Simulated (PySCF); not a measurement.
# The cost of calculations on C8H10

C8H10 (SMILES C=CC1=CC1C1CC1) has 18 atoms, and is taken here as neutral and with spin multiplicity 1. A TDDFT calculation at the PBE0/def2-SVPD level (240 basis functions) needed 27 s in PySCF, on 1 thread of an AMD EPYC 9R45 (Zen 5). Every run below took under a minute.

Neighbour distances: C–C 1.31 to 1.50 Å, C–H 1.06 to 1.09 Å. TDDFT calculation with polarisability and fields on a grid, computed with PySCF 2.14.0 (with in-house routines). Settings: def2-SVPD (240 functions); density fitting. PBE0 (6 singlets and 2 triplets) took 27 s on 1 thread of an AMD EPYC 9R45 (Zen 5). Result: lowest singlet excitation 4.74 eV, HOMO–LUMO gap 5.46 eV.

Neighbour distances: C–C 1.31 to 1.50 Å, C–H 1.06 to 1.09 Å. NMR calculation, run with PySCF 2.14.0 (with in-house routines). Settings: def2-SVP (162 functions); density fitting; continuum solvent, dichloromethane. PBE took 15 s on 1 thread of an Arm Neoverse V2. Result: mean C shielding 124.8 ppm, mean H shielding 28.87 ppm, HOMO–LUMO gap 3.59 eV.

Times are wall-clock times, each measured once on a host shared with other jobs, which makes it rough. The results hold for the settings shown, and need not be converged.
